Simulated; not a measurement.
# C5H6FN: results and run times by method

C5H6FN (SMILES FC1C=NC=CC1) has 13 atoms, and is taken here as neutral and with spin multiplicity 1. A run at the r²SCAN-D4/def2-SVP level (128 basis functions) finished in 1.6 s, on 2 threads of an Intel Xeon Platinum 8375C (Ice Lake). Every run below took under ten seconds.

Neighbour distances: C–F 1.38 Å, C–N 1.26 to 1.39 Å, C–C 1.33 to 1.53 Å, C–H 1.08 to 1.10 Å. Single points, run with an electronic-structure code. Hardware for each run: 2 threads of an Intel Xeon Platinum 8375C (Ice Lake).
- r²SCAN-D4 (def2-SVP, 128 functions; no search from other starts): 1.6 s; energy −348.24068 hartree
- HF (STO-3G, 41 functions): 0.26 s; energy −342.23531 hartree

No cost ratio is given, since the runs differ in settings.

The r²SCAN-D4/def2-SVP run was launched with `dft run input.yaml --threads 2 --pin off --max-ram 4350MiB --events-out events.jsonl --progress --plain --runs-dir runs`.

Each time is the wall time of a single run on a shared host, where other jobs can slow it. The times of the program are those of a development build of December 2026. Unless noted, its times include a search for a lower state from other starts. Results belong to these settings; their convergence is not shown here.
